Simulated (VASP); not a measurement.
# PaSn at 3 levels of theory: results, times and hardware

The system is a crystal of composition PaSn. A run at the r²SCAN level (2 atoms, 10×10×10 k mesh) took 12 min in VASP, with 1 MPI rank on an Intel Xeon.

Cell: 2 atoms, space group Pm-3m, edges of 3.747 Å, angles of 90°, 26.30 Å³ per atom. Single points with populations, run with VASP 6.6.1. Settings: a 10×10×10 k mesh; spin-polarised. Each run used 1 MPI rank on an Intel Xeon.

| Method | Basis | Gap (eV) | Pressure (GPa) | Net moment (μB) | Wall time | Notes |
| --- | --- | --- | --- | --- | --- | --- |
| PBE | PAW (Pa, Sn_d), 500 eV | none | −0.1 | 1.05 | 2.2 min | also fields on a grid |
| PBEsol | PAW (Pa, Sn_d), 500 eV | none | −4.5 | 0.76 | 2.0 min | also fields on a grid |
| r²SCAN | PAW (Pa, Sn_d), 800 eV | none | 1.7 | 2.06 | 12 min |  |

No ratio to PBE is drawn for r²SCAN, since the runs differ in settings. The time of r²SCAN includes a first step with PBE, which took 3.1 min.

Each step of the r²SCAN run was launched with `mpirun -np 1 vasp_std > vasp.out`.

Times are wall-clock times, each measured once on a shared host, where other jobs can slow it. The results hold for the settings shown, and need not be converged.
